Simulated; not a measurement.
# Si2NH6 at 7 levels of theory: results, times and hardware

Si2NH6 has 9 atoms, and is taken here with a charge of −1 and with spin multiplicity 1. A run at the CCSD(T)/def2-TZVP level (141 basis functions) needed 21 s, on 1 thread of an Arm Neoverse V1.

Neighbour distances: Si–Si 2.41 Å, Si–N 1.85 Å, Si–H 1.52 to 1.57 Å, N–H 1.02 Å. Single points, computed with an electronic-structure code. Settings: def2-TZVP (141 functions). Each one ran with 1 thread of an Arm Neoverse V1.

| Method | Energy (hartree) | Correlation energy (hartree) | Wall time | Notes |
| --- | --- | --- | --- | --- |
| PBE | −637.02792 | – | 2.8 s |  |
| r²SCAN | −637.31292 | – | 6.3 s |  |
| HF | −635.83607 | – | 1.5 s |  |
| B3LYP | −637.45231 | – | 3.6 s |  |
| ωB97M-V | −637.32126 | – | 14 s |  |
| MP2 | −636.30270 | −0.46662 | 2.4 s | 11 frozen orbitals |
| CCSD(T) | −636.37418 | −0.53810 | 21 s | 11 frozen orbitals |

At the same numerical settings on the same kind of machine, r²SCAN took about 2.2 times as long as PBE, ωB97M-V about 5.1 times and MP2 about 0.86 times. A ratio under one can come from fewer iterations or a quieter host. No ratio to PBE is drawn for CCSD(T), since the runs differ in settings. MP2 gives 87 % of the correlation energy of CCSD(T).

The CCSD(T) run was launched with `dft run run.yaml --threads 1 --pin off --max-ram 3480MiB --events-out events.jsonl --progress --plain --runs-dir runs`.

Times are wall-clock times, each measured once on a shared host, where other jobs can slow it. The times of the program are those of a development build of December 2026. Unless noted, its times include a search for a lower state from other starts. The results hold for the settings shown, and need not be converged.
